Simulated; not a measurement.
# The cost of calculations on C5H8ClO2

C5H8ClO2 (SMILES C[C+]1OCC(Cl)CO1) has 16 atoms, and is taken here with a charge of +1 and with spin multiplicity 1. A run at the CCSD(T)/def2-SVP level (156 basis functions) took 60 s, on 4 threads of an Arm Neoverse V1. Every run below took under five minutes.

Neighbour distances: C–Cl 1.78 Å, C–O 1.28 to 1.45 Å, C–C 1.47 to 1.51 Å, C–H 1.10 Å. Single points, run with an electronic-structure code. Hardware for each run: 4 threads of an Arm Neoverse V1.

| Method | Basis | Energy (hartree) | Correlation energy (hartree) | Wall time | Notes |
| --- | --- | --- | --- | --- | --- |
| MP2 | def2-TZVPP (371 functions) | −804.59269 | −1.45416 | 18 s | 12 frozen orbitals |
| CCSD(T) | def2-SVP (156 functions) | −803.84762 | −1.26490 | 60 s | 12 frozen orbitals |

No ratio is drawn from the two times, since the runs differ in settings.

Another geometry was used too. Neighbour distances: C–Cl 1.79 Å, C–O 1.28 to 1.44 Å, C–C 1.48 to 1.53 Å, C–H 1.09 Å. Single point, computed with an electronic-structure code. Settings: def2-SVP (156 functions); no search from other starts. r²SCAN-D4 took 2.2 s on 4 threads of an Arm Neoverse V1. Result: energy −805.11164 hartree.

The CCSD(T)/def2-SVP run was launched with `dft run input.yaml --threads 4 --pin off --max-ram 7830MiB --events-out events.jsonl --progress --plain --runs-dir runs`.

Times are wall-clock times, each measured once on a shared host, where other jobs can slow it. The program was a development build of December 2026, and later builds may differ in speed. Unless noted, its times include a search for a lower state from other starts. The results hold for the settings shown, and need not be converged.
